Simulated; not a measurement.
# How long does HSE06 take for Al31P33?

The system is a supercell of composition Al31P33 with a charge of +3 per cell. A run at the HSE06 level (64 atoms, 1×1×1 shifted k mesh) needed 21 s, on one NVIDIA GB200 GPU and 8 threads of an Arm Neoverse V2.

Cell: 64 atoms, edges of 10.940 Å, angles of 90°, 20.46 Å³ per atom. Single point with forces, populations and analysis of states, computed with an electronic-structure code. Settings: plane waves to 420 eV with PAW; a 1×1×1 shifted k mesh; spin-polarised; symmetry off. HSE06 took 21 s on one NVIDIA GB200 GPU and 8 threads of an Arm Neoverse V2. Result: largest force 0.099 eV/Å.

At one k point in this cell, the results of HSE06 may be off.

Starting cell: 64 atoms, edges of 10.940 Å, angles of 90°, 20.46 Å³ per atom. Its atoms' positions may differ from those above. Relaxation of the atoms, computed with an electronic-structure code. Further output: populations. Settings: plane waves to 420 eV with PAW; a 1×1×1 shifted k mesh; spin-polarised; symmetry off. PBEsol took 3.6 s on one NVIDIA GB200 GPU and 8 threads of an Arm Neoverse V2. Result: no gap, net moment 0.77 μB.

The HSE06 run was launched with `dft run in.yaml --threads 8 --pin off --max-ram 118750MiB --runs-dir r --events-out ev --progress --plain --backend cuda --devices 0, --max-vram 170GiB`.

Times are wall-clock times, each measured once on a shared host, where other jobs can slow it. Other jobs may have used the GPU too. The program was a development build of December 2026, and later builds may differ in speed. With spin, its times can include a search for a lower state. The 1×1×1 mesh is coarse, and a denser one would cost more. The results hold for the settings shown, and need not be converged.
